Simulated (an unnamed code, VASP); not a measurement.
Al: results and run times by method

The system is a crystal of composition Al. A run at the r²SCAN level (2 atoms, 9×9×9 k mesh) needed 8.0 s in the unnamed code, on 1 thread of an Arm Neoverse N1.

Cell: 2 atoms, space group Fd-3m, edges of 4.275 Å, angles of 60°, 27.63 Å³ per atom. Single points with forces, stress and bands on a path, run with the unnamed code. Settings: a 9×9×9 k mesh; no spin polarisation. Each run used 1 thread of an Arm Neoverse N1.

Method  Basis                         Gap (eV)  Pressure (GPa)  Wall time  Notes
LDA     all-electron LAPW             none      −1.9            12 s
PBEsol  all-electron LAPW             none      −1.0            12 s
r²SCAN  PAW (an earlier set), 500 eV  none      −0.4            8.0 s      also field gradients

No ratio to LDA is drawn for r²SCAN, since the runs differ in settings.

Starting cell: 2 atoms, space group Fd-3m, edges of 3.939 Å, angles of 60°, 21.60 Å³ per atom. Relaxations of cell and atoms, computed with VASP 6.6.1. Settings: no spin polarisation.

Method  Basis             k mesh    Relaxed volume (Å³/atom)  Gap (eV)  Hardware
PBEsol  PAW (Al), 500 eV  14×14×14  26.87                     none      1 MPI rank, Intel Xeon
r²SCAN  PAW (Al), 550 eV  7×7×7     27.31                     none      1 MPI rank, AMD EPYC (Zen 5)

The r²SCAN (unnamed code) run was launched with:
    dft run input.yaml --threads 1 --pin off --max-ram 2048MiB --backend cpu --events-out ev --progress --plain --runs-dir out

Times are wall-clock times, each measured once on a host shared with other jobs, which makes it rough. The unnamed code was a development build of December 2026, and later builds may differ in speed. The results hold for the settings shown, and need not be converged.
